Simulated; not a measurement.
# How long does CCSD(T) take for LiBH3O3?

LiBH3O3 has 8 atoms, and is taken here with a charge of +1 and with spin multiplicity 1. A run at the CCSD(T)/def2-TZVPPD level (230 basis functions) needed 60 s, on 4 threads of an Arm Neoverse V2. Every run below took under five minutes.

Neighbour distances: B–O 1.33 to 1.39 Å, Li–O 2.30 to 2.36 Å, O–H 0.96 Å. Single points, computed with an electronic-structure code. Settings: def2-TZVPPD (230 functions). Each one ran with 4 threads of an Arm Neoverse V2.

| Method | Energy (hartree) | Correlation energy (hartree) | HOMO–LUMO gap (eV) | Wall time | Notes |
| --- | --- | --- | --- | --- | --- |
| PBE-D4 | −259.64981 | – | – | 1.4 s |  |
| r²SCAN-D4 | −259.82469 | – | – | 2.3 s |  |
| B3LYP-D4 | −259.96983 | – | – | 1.6 s |  |
| PBE0-D4 | −259.66003 | – | 9.06 | 1.6 s |  |
| ωB97M-V | −259.87252 | – | – | 5.5 s |  |
| CCSD(T) | −259.49696 | −0.88912 | – | 60 s | 4 frozen orbitals |

On like hardware and at like settings, r²SCAN-D4 took about 1.6 times as long as PBE-D4, ωB97M-V about 3.8 times and CCSD(T) about 41 times.

The CCSD(T) run was launched with `dft run in.yaml --threads 4 --pin off --events-out ev --progress --plain --max-ram 9574MiB`.

Each time is the wall time of a single run on a host shared with other jobs, which makes it rough. The program was a development build of December 2026, and later builds may differ in speed. Unless noted, its times include a search for a lower state from other starts. The results hold for the settings shown, and need not be converged.
